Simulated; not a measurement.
# Timings for Si2N2H6ClF: PBE, CCSD(T) and more

Si2N2H6ClF (SMILES N[SiH](F)[SiH](N)Cl) has 12 atoms, and is taken here as neutral and with spin multiplicity 1. A run at the CCSD(T)/def2-TZVPP level (303 basis functions) finished in 3.8 s, on one NVIDIA H100 GPU and 2 threads of an AMD EPYC 7R13 (Zen 3). Every run below took under ten seconds.

Neighbour distances include: Si–Cl 2.08 Å, Si–Si 2.34 Å, Si–F 1.61 Å, Si–N 1.70 to 1.71 Å. Single points, computed with an electronic-structure code. Hardware for each run: one NVIDIA H100 GPU and 2 threads of an AMD EPYC 7R13 (Zen 3).

| Method | Basis | Energy (hartree) | Correlation energy (hartree) | HOMO–LUMO gap (eV) | Dipole (D) | Wall time | Notes |
| --- | --- | --- | --- | --- | --- | --- | --- |
| PBE-D4 | def2-TZVPP (303 functions) | −1251.75309 | – | 5.31 | 3.06 | 2.4 s | also forces |
| r²SCAN-D4 | def2-TZVPP (303 functions) | −1252.28300 | – | 5.92 | 3.09 | 2.5 s | also forces |
| PBE0-D4 | def2-TZVPP (303 functions) | −1251.85469 | – | 7.44 | – | 1.8 s |  |
| ωB97M-V | def2-TZVPP (303 functions) | −1252.33237 | – | 11.23 | 3.03 | 3.4 s | also forces |
| ωB97X-V | def2-TZVPP (303 functions) | −1252.23607 | – | 11.77 | – | 2.6 s |  |
| B2PLYP | def2-TZVPP (303 functions) | −1251.95521 | – | – | – | 2.5 s | 18 frozen orbitals |
| MP2 | def2-QZVPP (561 functions) | −1250.76426 | −1.19835 | – | – | 3.5 s | 18 frozen orbitals |
| CCSD(T) | def2-TZVPP (303 functions) | −1250.72222 | −1.19800 | – | – | 3.8 s | 18 frozen orbitals |

No ratio to PBE-D4/def2-TZVPP is drawn for the higher levels, because of different settings or a GPU on a shared host.

The CCSD(T)/def2-TZVPP run was launched with `dft run in.yaml --threads 2 --pin off --events-out ev --progress --plain --max-ram 22528MiB --backend cuda --devices 0, --max-vram 18GiB`.

Each time is the wall time of a single run on a host shared with other jobs, which makes it rough. Other jobs may have used the GPU too. The program was a development build of December 2026, and later builds may differ in speed. Unless noted, its times include a search for a lower state from other starts. The results hold for the settings shown, and need not be converged.
